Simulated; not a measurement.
# Timings for CuNH3I: PBE, CCSD(T) and more

CuNH3I has 6 atoms, and is taken here as neutral and with spin multiplicity 1. A run at the CCSD(T)/def2-TZVPP level (187 basis functions) needed 69 s, on 4 threads of an Arm Neoverse V2, building on an earlier run.

Neighbour distances: Cu–I 2.39 Å, Cu–N 1.95 Å, N–H 1.02 Å. Single points, computed with an electronic-structure code. Settings: no search from other starts. Hardware for each run: 4 threads of an Arm Neoverse V2.

| Method | Basis | Energy (hartree) | Correlation energy (hartree) | HOMO–LUMO gap (eV) | Wall time | Notes |
| --- | --- | --- | --- | --- | --- | --- |
| PBE-D4 | def2-TZVP (144 functions) | −1994.59554 | – | 3.15 | 1.1 s | core potential; started from an earlier run |
| B97M-V | def2-TZVP (144 functions) | −1994.54738 | – | 3.50 | 4.6 s | core potential; started from an earlier run |
| r²SCAN-D4 | def2-TZVP (144 functions) | −1994.98909 | – | 3.90 | 2.5 s | core potential; started from an earlier run |
| HF | STO-3G (53 functions) | −8526.43146 | – | 7.35 | 0.45 s |  |
| B3LYP-D4 | def2-TZVP (144 functions) | −1995.07073 | – | 4.50 | 1.7 s | core potential; started from an earlier run |
| HSE06-D4 | def2-TZVP (144 functions) | −1994.61406 | – | 4.31 | 1.9 s | core potential; started from an earlier run |
| r²SCAN0-D4 | def2-TZVP (144 functions) | −1994.90339 | – | 5.61 | 3.0 s | core potential; started from an earlier run |
| B2PLYP | def2-TZVP (144 functions) | −1994.40065 | – | – | 2.9 s | 14 frozen orbitals; core potential; started from an earlier run |
| MP2 | def2-TZVP (144 functions) | −1993.07463 | −1.16366 | – | 1.4 s | 14 frozen orbitals; core potential; started from an earlier run |
| RPA@PBE | def2-TZVP (144 functions) | −1993.35211 | −1.50531 | – | 2.7 s | 14 frozen orbitals; core potential; started from an earlier run |
| CCSD(T) | def2-TZVPP (187 functions) | −1993.11579 | −1.20121 | – | 69 s | 14 frozen orbitals; core potential; started from an earlier run |

No ratio to PBE-D4/def2-TZVP is drawn for the higher levels, because of different settings or a start from an earlier run.

Neighbour distances at the start: Cu–I 2.40 Å, Cu–N 1.94 Å, N–H 1.03 Å. Geometry optimisations, run with an electronic-structure code. Settings: core potential.

| Method | Basis | Energy (hartree) | Dipole (D) | Wall time | Hardware | Notes |
| --- | --- | --- | --- | --- | --- | --- |
| PBE-D4 | def2-SVP (86 functions) | −1994.26278 | 9.03 | 5.5 s | 2 threads, Arm Neoverse V2 |  |
| r²SCAN-D4 | def2-TZVPP (187 functions) | −1994.99385 | 8.80 | 13 s | 4 threads, Intel Xeon Platinum 8488C (Sapphire Rapids) |  |
| B3LYP-D4 | def2-TZVPP (187 functions) | −1995.07556 | 8.98 | 16 s | 4 threads, Intel Xeon Platinum 8488C (Sapphire Rapids) |  |
| B2PLYP | def2-TZVPP (187 functions) | −1994.43127 | – | 52 s | 4 threads, Intel Xeon Platinum 8375C (Ice Lake) | 14 frozen orbitals |

No ratio to PBE-D4/def2-SVP is drawn for r²SCAN-D4/def2-TZVPP, B3LYP-D4/def2-TZVPP or B2PLYP/def2-TZVPP, since the runs differ in hardware and settings.

The CCSD(T)/def2-TZVPP run was launched with `dft run in.yaml --threads 4 --pin off --events-out ev --progress --plain --max-ram 3916MiB`.

Each time is the wall time of a single run on a host shared with other jobs, which makes it rough. The times of the program are those of a development build of December 2026. Unless noted, its times include a search for a lower state from other starts. The results hold for the settings shown, and need not be converged.
